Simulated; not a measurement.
# The cost of calculations on Be9O9

Be9O9 has 18 atoms, and is taken here with a charge of −1 and with spin multiplicity 2. A run at the PBE0-D4/def2-TZVP level (450 basis functions) finished in 38 s, on 4 threads of an Arm Neoverse V1. Every run below took under a minute.

Neighbour distances: Be–O 1.43 Å. Single points, run with an electronic-structure code. Settings: def2-TZVP (450 functions); unrestricted; no search from other starts. Each one ran with 4 threads of an Arm Neoverse V1.
- LDA (started from an earlier run): 8.5 s; energy −804.65144 hartree
- PBE-D4 (started from an earlier run): 18 s; energy −810.26830 hartree
- PBE0-D4: 38 s; energy −810.28686 hartree

No ratio to PBE-D4 is drawn for PBE0-D4, since the runs differ in settings. The highest filled level lies above zero in at least one run, where the extra charge is then held only by the finite basis.

The PBE0-D4 run was launched with `dft run in.yaml --threads 4 --pin off --events-out ev --progress --plain --max-ram 6963MiB`.

Times are wall-clock times, each measured once on a shared host, where other jobs can slow it. The program was a development build of December 2026, and later builds may differ in speed. Results belong to these settings; their convergence is not shown here.
